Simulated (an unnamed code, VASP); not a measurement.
# LaAuAl3 at 2 levels of theory: results, times and hardware

The system is a periodic cell of composition LaAuAl3. A run at the r²SCAN level (25 atoms, 3×3×3 k mesh) took 49 min in VASP, with 1 MPI rank on an Intel Xeon.

Cell: 25 atoms, space group I4mm, edges of 8.838 Å, angles of 103.4°, 112.6° and 112.6°, 21.08 Å³ per atom. Single point with forces, stress and fields on a grid, computed with the unnamed code. Settings: plane waves to 420 eV with PAW; a 3×3×3 k mesh; no spin polarisation; PBE on 8 threads of an Arm Neoverse V2. Result: no gap, pressure 0.0 GPa, largest force 0.115 eV/Å.

Another cell: 25 atoms, space group I4mm, edges of 8.804 Å, angles of 103.5°, 112.6° and 112.6°, 20.84 Å³ per atom. Single point with forces and stress, run with VASP 6.6.1. Settings: plane waves to 550 eV with PAW (Al, Au, La); a 3×3×3 k mesh; no spin polarisation. r²SCAN took 49 min with 1 MPI rank on an Intel Xeon. Result: no gap, pressure −0.2 GPa, largest force 0.112 eV/Å.

The time of r²SCAN includes a first step with PBE, which took 14 min.

Each step of the r²SCAN run was launched with `mpirun -np 1 vasp_std > vasp.out`.

Each time is the wall time of a single run on a shared host, where other jobs can slow it. The results hold for the settings shown, and need not be converged.
